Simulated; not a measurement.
# How long does r²SCAN take for RuSb2?

The system is a crystal of composition RuSb2. A relaxation of cell and atoms at the r²SCAN level (3 atoms, 8×8×8 k mesh) finished in 5.8 min, on 1 thread of an Intel Xeon at 2.5 GHz (Skylake/Cascade Lake).

Starting cell: 3 atoms, space group I4/mmm, edges of 5.059 Å, angles of 141.8°, 141.8° and 55.2°, 16.42 Å³ per atom. Relaxation of cell and atoms, computed with an electronic-structure code. Settings: plane waves to 500 eV with PAW; an 8×8×8 k mesh; no spin polarisation. r²SCAN took 5.8 min on 1 thread of an Intel Xeon at 2.5 GHz (Skylake/Cascade Lake). Result: relaxed volume 21.74 Å³/atom, no gap.

Starting cell: 3 atoms, space group I4/mmm, edges of 6.639 Å, angles of 152.6°, 152.6° and 39.1°, 20.63 Å³ per atom. Relaxation of cell and atoms, run with an electronic-structure code. Settings: plane waves to 420 eV with PAW; an 18×18×18 k mesh; no spin polarisation. PBEsol took 4.4 min on 1 thread of an Intel Xeon Platinum 8259CL (Cascade Lake). Result: relaxed volume 20.70 Å³/atom, no gap.

The r²SCAN run was launched with `dft run input.yaml --threads 1 --pin off --max-ram 2560MiB --backend cpu --events-out ev --progress --plain --runs-dir out`.

Times are wall-clock times, each measured once on a host shared with other jobs, which makes it rough. The program was a development build of December 2026, and later builds may differ in speed. Results belong to these settings; their convergence is not shown here.
